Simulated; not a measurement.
# CH3AlGaSi at 2 levels of theory: results, times and hardware

CH3AlGaSi has 7 atoms, and is taken here as neutral and with spin multiplicity 2. A run at the r²SCAN-D4/def2-SVP level (97 basis functions) took 3.6 s, on 2 threads of an Intel Xeon Platinum 8375C (Ice Lake). Every run below took under a minute.

Neighbour distances include: Ga–Si 2.90 Å, Ga–C 2.16 Å, Si–C 1.80 Å, Al–C 1.95 Å. Single points, run with an electronic-structure code. Settings: unrestricted. Each run used 2 threads of an Intel Xeon Platinum 8375C (Ice Lake).

| Method | Basis | Energy (hartree) | Wall time | Notes |
| --- | --- | --- | --- | --- |
| r²SCAN-D4 | def2-SVP (97 functions) | −2496.04308 | 3.6 s | no search from other starts |
| HF | STO-3G (44 functions) | −2464.57788 | 12 s |  |

No cost ratio is given, since the runs differ in settings. ⟨S²⟩ of the unrestricted determinant reaches 2.38, against 0.75 for a pure spin state.

The r²SCAN-D4/def2-SVP run was launched with `dft run input.yaml --threads 2 --pin off --max-ram 4350MiB --events-out events.jsonl --progress --plain --runs-dir runs`.

Each time is the wall time of a single run on a shared host, where other jobs can slow it. The program was a development build of December 2026, and later builds may differ in speed. Unless noted, its times include a search for a lower state from other starts. Results belong to these settings; their convergence is not shown here.
